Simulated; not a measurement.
# Timings for C6H6ClFO: r²SCAN, CCSD(T) and more

C6H6ClFO (SMILES C=CC(F)=C(C)C(=O)Cl) has 15 atoms, and is taken here as neutral and with spin multiplicity 1. A run at the CCSD(T)/def2-SVP level (160 basis functions) took 73 s, on 4 threads of an Arm Neoverse V1. Every run below took under five minutes.

Neighbour distances include: C–Cl 1.82 Å, C–F 1.34 Å, C–O 1.19 Å, C–C 1.34 to 1.51 Å. Single points, computed with an electronic-structure code. Each run used 4 threads of an Arm Neoverse V1.
- MP2 (def2-TZVPP, 374 functions; 13 frozen orbitals): 15 s; energy −866.26264 hartree, correlation energy −1.62883 hartree
- CCSD(T) (def2-SVP, 160 functions; 13 frozen orbitals): 73 s; energy −865.40613 hartree, correlation energy −1.40025 hartree

No cost ratio is given, since the runs differ in settings.

Another geometry was used too. Neighbour distances include: C–Cl 1.77 Å, C–F 1.35 Å, C–O 1.19 Å, C–C 1.33 to 1.50 Å. Single point, run with an electronic-structure code. Settings: def2-SVP (160 functions); no search from other starts. r²SCAN-D4 took 2.5 s on 4 threads of an Arm Neoverse V1. Result: energy −866.80019 hartree.

The CCSD(T)/def2-SVP run was launched with `dft run input.yaml --threads 4 --pin off --max-ram 7830MiB --events-out events.jsonl --progress --plain --runs-dir runs`.

Times are wall-clock times, each measured once on a host shared with other jobs, which makes it rough. The program was a development build of December 2026, and later builds may differ in speed. Unless noted, its times include a search for a lower state from other starts. The results hold for the settings shown, and need not be converged.
